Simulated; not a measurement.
# How long does HSE06 take for Ge19Si5O48?

The system is a periodic cell of composition Ge19Si5O48. A run at the HSE06 level (72 atoms, 1×1×1 shifted k mesh) needed 23 s, on one NVIDIA GB300 GPU and 8 threads of an Arm Neoverse V2. Every run below took under a minute.

Cell: 72 atoms, space group P2/m, edges of 8.769, 8.753 and 8.524 Å, angles of 90°, 9.09 Å³ per atom. Single point with forces, populations and analysis of states, run with an electronic-structure code. Settings: plane waves to 420 eV with PAW; a 1×1×1 shifted k mesh; no spin polarisation; symmetry off. HSE06 took 23 s on one NVIDIA GB300 GPU and 8 threads of an Arm Neoverse V2. Result: gap 5.33 eV, largest force 0.162 eV/Å.

Starting cell: 72 atoms, space group P1, edges of 8.767, 8.767 and 8.536 Å, angles of 90°, 9.11 Å³ per atom. Relaxation of the atoms and part of the cell, run with an electronic-structure code. Further output: populations. Settings: plane waves to 420 eV with PAW; a 1×1×1 shifted k mesh; no spin polarisation; symmetry off. PBEsol took 8.1 s on one NVIDIA GB300 GPU and 8 threads of an Arm Neoverse V2. Result: relaxed volume 9.09 Å³/atom, gap 3.31 eV.

The HSE06 run was launched with `dft run in.yaml --threads 8 --pin off --max-ram 118750MiB --runs-dir r --events-out ev --progress --plain --backend cuda --devices 0,`.

Times are wall-clock times, each measured once on a host shared with other jobs, which makes it rough. Other jobs may have used the GPU too. The times of the program are those of a development build of December 2026. Gaps are read on the k mesh, which can miss the band edges. The 1×1×1 mesh is coarse, and a denser one would cost more. The results hold for the settings shown, and need not be converged.
